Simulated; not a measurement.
The cost of calculations on C10H10O3Ru

C10H10O3Ru has 24 atoms, and is taken here with a charge of +1 and with spin multiplicity 2. A run at the B2PLYP/def2-TZVP level (503 basis functions) finished in 6.0 s, on one NVIDIA H100 GPU and 2 threads of an AMD EPYC 7R13 (Zen 3), building on an earlier run. Every run below took under ten seconds.

Neighbour distances: Ru–C 1.85 to 2.34 Å, C–O 1.17 to 1.22 Å, C–C 1.43 to 1.52 Å, C–H 1.10 to 1.11 Å. Single points, run with an electronic-structure code. Settings: def2-TZVP (503 functions); unrestricted; no search from other starts; density fitting; core potential. Each run used one NVIDIA H100 GPU and 2 threads of an AMD EPYC 7R13 (Zen 3).

Method     Energy (hartree)  Wall time  Notes
PBE-D4     −707.09248        5.5 s      started from an earlier run
r²SCAN-D4  −707.47640        6.5 s      started from an earlier run
HF         −703.21479        4.0 s      started from an earlier run
B3LYP-D4   −707.79956        5.0 s      started from an earlier run
PBE0-D4    −707.03642        9.0 s
B2PLYP     −707.13174        6.0 s      13 frozen orbitals; started from an earlier run

No ratio to PBE-D4 is drawn for the higher levels, because of different settings or a start from an earlier run.

The B2PLYP run was launched with:
    dft run in.yaml --threads 2 --pin off --events-out ev --progress --plain --max-ram 22528MiB --backend cuda --devices 0, --max-vram 18GiB

Each time is the wall time of a single run on a host shared with other jobs, which makes it rough. Other jobs may have used the GPU too. The times of the program are those of a development build of December 2026. The results hold for the settings shown, and need not be converged.
